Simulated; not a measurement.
# The cost of calculations on C3O2

C3O2 (SMILES O=C=O.[C][C]) has 5 atoms, and is taken here as neutral and with spin multiplicity 1. A run at the r²SCAN-D4/def2-SVP level (70 basis functions) took 5.7 s, on 1 thread of an AMD EPYC (Zen 3). Every run below took under ten seconds.

Neighbour distances: C–O 1.14 to 1.15 Å, C–C 1.17 Å. No bond of normal length joins C2 and CO2, which come within 1.99 Å. Single points, computed with an electronic-structure code. Each run used 1 thread of an AMD EPYC (Zen 3).
- r²SCAN-D4 (def2-SVP, 70 functions; no search from other starts): 5.7 s; energy −264.11875 hartree
- HF (STO-3G, 25 functions): 1.2 s; energy −259.48936 hartree

No cost ratio is given, since the runs differ in settings. A busy host probably lengthened the run of r²SCAN-D4/def2-SVP.

The r²SCAN-D4/def2-SVP run was launched with `dft run input.yaml --threads 1 --pin off --max-ram 2610MiB --events-out events.jsonl --progress --plain --runs-dir runs`.

Each time is the wall time of a single run on a host shared with other jobs, which makes it rough. The times of the program are those of a development build of December 2026. Unless noted, its times include a search for a lower state from other starts. The results hold for the settings shown, and need not be converged.
